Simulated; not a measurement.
The cost of calculations on CBrCuO

CBrCuO has 4 atoms, and is taken here with a charge of +1 and with spin multiplicity 2. A run at the PBE0-D4/def2-TZVP level (155 basis functions) finished in 18 s, on 4 threads of an Arm Neoverse V2, building on an earlier run. Every run below took under a minute.

Neighbour distances: Cu–Br 2.21 Å, Cu–C 1.82 Å, C–O 1.13 Å. Single points, run with an electronic-structure code. Settings: def2-TZVP (155 functions); unrestricted; no search from other starts; started from an earlier run. Each run used 4 threads of an Arm Neoverse V2.

Method     Energy (hartree)  Wall time
PBE-D4     −4327.04335       14 s
r²SCAN-D4  −4327.70416       22 s
PBE0-D4    −4327.11446       18 s

No ratio to PBE-D4 is drawn for r²SCAN-D4 or PBE0-D4, because of a start from an earlier run.

The PBE0-D4 run was launched with:
    dft run in.yaml --threads 4 --pin off --events-out ev --progress --plain --max-ram 3916MiB

Each time is the wall time of a single run on a shared host, where other jobs can slow it. The times of the program are those of a development build of December 2026. The results hold for the settings shown, and need not be converged.
